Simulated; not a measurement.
# Timings for C4H8F2OS: HF and r²SCAN

C4H8F2OS (SMILES COCC(S)C(F)F) has 16 atoms, and is taken here as neutral and with spin multiplicity 1. A run at the r²SCAN-D4/def2-SVP level (156 basis functions) needed 2.2 s, on 4 threads of an Arm Neoverse V1.

Neighbour distances include: C–S 1.83 Å, C–F 1.35 to 1.36 Å, C–O 1.39 to 1.41 Å, C–C 1.53 to 1.54 Å. Single points, run with an electronic-structure code. Each one ran with 4 threads of an Arm Neoverse V1.

| Method | Basis | Energy (hartree) | Wall time | Notes |
| --- | --- | --- | --- | --- |
| r²SCAN-D4 | def2-SVP (156 functions) | −829.62791 | 2.2 s | no search from other starts |
| HF | STO-3G (52 functions) | −817.36696 | 0.22 s |  |

No ratio is drawn from the two times, since the runs differ in settings.

The r²SCAN-D4/def2-SVP run was launched with `dft run input.yaml --threads 4 --pin off --max-ram 7830MiB --events-out events.jsonl --progress --plain --runs-dir runs`.

Each time is the wall time of a single run on a host shared with other jobs, which makes it rough. The program was a development build of December 2026, and later builds may differ in speed. Unless noted, its times include a search for a lower state from other starts. Results belong to these settings; their convergence is not shown here.
